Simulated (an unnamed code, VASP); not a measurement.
# CuIn26P27 at 3 levels of theory: results, times and hardware

The system is a supercell of composition CuIn26P27. A run at the HSE06 level (54 atoms, 1×1×1 shifted k mesh) needed 99 s in the unnamed code, on one NVIDIA H100 GPU and 2 threads of an AMD EPYC 7R13 (Zen 3), building on an earlier run.

Cell: 54 atoms, edges of 12.533 Å, angles of 60°, 25.78 Å³ per atom. Single points with forces, run with the unnamed code. Settings: spin-polarised; total moment held. Hardware for each run: one NVIDIA H100 GPU and 2 threads of an AMD EPYC 7R13 (Zen 3).
- r²SCAN (plane waves to 500 eV with PAW (an earlier set); 2×2×2 shifted mesh): 21 s; no gap, largest force 0.102 eV/Å, net moment 2.00 μB
- HSE06 (plane waves to 420 eV with PAW (an earlier set); 1×1×1 shifted mesh; started from an earlier run; also populations, field gradients and analysis of states): 99 s; largest force 0.477 eV/Å

No cost ratio is given, since the runs differ in settings. At one k point in this cell, the results of HSE06 may be off.

Another structure of this composition: 54 atoms, edges of 12.433 Å, angles of 60°, 25.17 Å³ per atom. Single point with forces, stress and populations, computed with VASP 6.6.1. Settings: plane waves to 520 eV with PAW (Cu, In_d, P); a 1×1×1 k mesh; spin-polarised; PBE. Result: no gap, pressure 3.1 GPa, largest force 0.041 eV/Å, net moment 1.99 μB.

A busy host probably lengthened the run of PBE.

Each time is the wall time of a single run on a shared host, where other jobs can slow it. Other jobs may have used the GPU too. The unnamed code was a development build of December 2026, and later builds may differ in speed. With spin, its times can include a search for a lower state. The 1×1×1 mesh is coarse, and a denser one would cost more. The results hold for the settings shown, and need not be converged.
